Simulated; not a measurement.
# The cost of calculations on LaRhNi4

The system is a crystal of composition LaRhNi4. A relaxation of cell and atoms at the r²SCAN level (6 atoms, 8×8×8 k mesh) needed 1.8 min, on 8 threads of an Intel Xeon Platinum 8488C (Sapphire Rapids). Every run below took under five minutes.

Starting cell: 6 atoms, space group Cmmm, edges of 5.157, 5.157 and 3.995 Å, angles of 90°, 90° and 123.3°, 14.80 Å³ per atom. Relaxations of cell and atoms, computed with an electronic-structure code. Settings: an 8×8×8 k mesh.
- PBE (plane waves to 420 eV with PAW; no spin polarisation): 32 s on 8 threads of an Arm Neoverse V1; relaxed volume 14.97 Å³/atom, no gap
- PBEsol (plane waves to 420 eV with PAW; no spin polarisation): 35 s on 8 threads of an Arm Neoverse V1; relaxed volume 14.27 Å³/atom, no gap
- r²SCAN (plane waves to 500 eV with PAW; spin-polarised; also populations): 1.8 min on 8 threads of an Intel Xeon Platinum 8488C (Sapphire Rapids); relaxed volume 14.68 Å³/atom, no gap, net moment 2.26 μB

No ratio to PBE is drawn for r²SCAN, since the runs differ in hardware and settings.

The r²SCAN run was launched with `dft run input.yaml --threads 8 --pin off --max-ram 14336MiB --backend cpu --events-out ev --progress --plain --runs-dir out`.

Times are wall-clock times, each measured once on a shared host, where other jobs can slow it. The program was a development build of December 2026, and later builds may differ in speed. Some runs may not have reached the lowest state. The results hold for the settings shown, and need not be converged.
